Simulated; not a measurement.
Timings for C21H12N2S6: PBE and PBE0

C21H12N2S6 has 41 atoms, and is taken here with a charge of −1 and with spin multiplicity 2. A run at the PBE0-D4/def2-TZVP level (1007 basis functions) finished in 26 s, on one NVIDIA H100 GPU and 2 threads of an AMD EPYC 7R13 (Zen 3). Every run below took under a minute.

Neighbour distances: C–S 1.74 to 1.78 Å, C–N 1.18 to 1.45 Å, C–C 1.40 to 1.44 Å, C–H 1.10 to 1.12 Å. Single points, run with an electronic-structure code. Settings: def2-TZVP (1007 functions); unrestricted; no search from other starts; density fitting. Each run used one NVIDIA H100 GPU and 2 threads of an AMD EPYC 7R13 (Zen 3).

Method   Energy (hartree)  Wall time  Notes
PBE-D4   −3304.50093       21 s       started from an earlier run
PBE0-D4  −3304.71052       26 s

No ratio is drawn from the two times, since the runs differ in settings.

The PBE0-D4 run was launched with:
    dft run in.yaml --threads 2 --pin off --events-out ev --progress --plain --max-ram 32768MiB --backend cuda --devices 0, --max-vram 18GiB

Times are wall-clock times, each measured once on a shared host, where other jobs can slow it. Other jobs may have used the GPU too. The times of the program are those of a development build of December 2026. The results hold for the settings shown, and need not be converged.
